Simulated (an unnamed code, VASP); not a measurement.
# What r²SCAN cost for HfPd2N4

The system is a crystal of composition HfPd2N4. A run at the r²SCAN level (7 atoms, 12×12×8 k mesh) finished in 81 s in the unnamed code, on 1 thread of an Intel Xeon 6975P-C (Granite Rapids).

Starting cell: 7 atoms, space group C2/m, edges of 5.880, 5.880 and 5.500 Å, angles of 117.8°, 117.8° and 31.1°, 12.26 Å³ per atom. Relaxation of cell and atoms, computed with VASP 6.6.1. Settings: plane waves to 600 eV with PAW (Hf_pv, N, Pd); a 4×4×3 k mesh; no spin polarisation; PBE. Result: relaxed volume 12.06 Å³/atom, gap 0.40 eV.

Another cell: 7 atoms, space group C2/m, edges of 5.928, 5.928 and 5.305 Å, angles of 115.7°, 115.7° and 30.6°, 12.10 Å³ per atom. Single point with forces and stress, computed with the unnamed code. Settings: plane waves to 500 eV with PAW; a 12×12×8 k mesh; no spin polarisation. r²SCAN took 81 s on 1 thread of an Intel Xeon 6975P-C (Granite Rapids). Result: gap 0.54 eV, pressure −4.6 GPa, largest force 0.185 eV/Å.

The r²SCAN run was launched with `dft run input.yaml --threads 1 --pin off --max-ram 2560MiB --backend cpu --events-out ev --progress --plain --runs-dir out`.

Times are wall-clock times, each measured once on a host shared with other jobs, which makes it rough. The unnamed code was a development build of December 2026, and later builds may differ in speed. Gaps are read on the k mesh, which can miss the band edges. The results hold for the settings shown, and need not be converged.
